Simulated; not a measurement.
# What PBE and HSE06 cost for Si64C63S

The system is a supercell of composition Si64C63S with a charge of +2 per cell. A run at the HSE06 level (128 atoms, 1×1×1 shifted k mesh) took 26 s, on one NVIDIA H100 GPU and 4 threads of an AMD EPYC 7R13 (Zen 3), building on an earlier run. Every run below took under a minute.

Cell: 128 atoms, edges of 12.388 Å, angles of 60°, 10.50 Å³ per atom. Single points with forces, computed with an electronic-structure code. Settings: no spin polarisation. Each one ran with one NVIDIA H100 GPU and 4 threads of an AMD EPYC 7R13 (Zen 3).
- PBE (plane waves to 420 eV with PAW (an earlier set); 2×2×2 shifted mesh; started from an earlier run; also populations and analysis of states): 14 s; gap 1.46 eV, largest force 0.069 eV/Å
- r²SCAN (plane waves to 500 eV with PAW (an earlier set); 2×2×2 shifted mesh): 7.3 s; gap 1.81 eV, largest force 0.143 eV/Å
- HSE06 (plane waves to 420 eV with PAW (an earlier set); 1×1×1 shifted mesh; started from an earlier run; also populations and analysis of states): 26 s; gap 2.35 eV, largest force 0.066 eV/Å

No ratio to PBE is drawn for r²SCAN or HSE06, since the runs differ in settings.

Times are wall-clock times, each measured once on a shared host, where other jobs can slow it. Other jobs may have used the GPU too. The program was a development build of December 2026, and later builds may differ in speed. Gaps lie between the cell's highest filled and lowest empty level on the k mesh. The results hold for the settings shown, and need not be converged.
